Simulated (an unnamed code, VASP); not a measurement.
# How long does r²SCAN take for Ta3Si3N?

The system is a periodic cell of composition Ta3Si3N. A run at the r²SCAN level (7 atoms, 6×6×8 k mesh) needed 21 s in the unnamed code, on 1 thread of an Intel Xeon Platinum 8259CL (Cascade Lake).

Starting cell: 7 atoms, space group P1, edges of 4.178, 5.465 and 5.467 Å, angles of 120.9°, 89.4° and 92.3°, 15.29 Å³ per atom. Relaxation of cell and atoms, computed with VASP 6.6.1. Settings: plane waves to 600 eV with PAW (N, Si, Ta_pv); a 6×6×6 k mesh; no spin polarisation; PBE with 1 MPI rank on an AMD EPYC (Zen 5). Result: relaxed volume 14.65 Å³/atom, no gap.

Another cell: 7 atoms, space group P-62m, edges of 5.396, 5.396 and 4.069 Å, angles of 90°, 90° and 120°, 14.66 Å³ per atom. Single point with forces and stress, computed with the unnamed code. Settings: plane waves to 500 eV with PAW; a 6×6×8 k mesh; no spin polarisation. r²SCAN took 21 s on 1 thread of an Intel Xeon Platinum 8259CL (Cascade Lake). Result: no gap, pressure −3.2 GPa, largest force 0.145 eV/Å.

The r²SCAN run was launched with `dft run input.yaml --threads 1 --pin off --max-ram 2560MiB --backend cpu --events-out ev --progress --plain --runs-dir out`.

Times are wall-clock times, each measured once on a host shared with other jobs, which makes it rough. The times of the unnamed code are those of a development build of December 2026. Results belong to these settings; their convergence is not shown here.
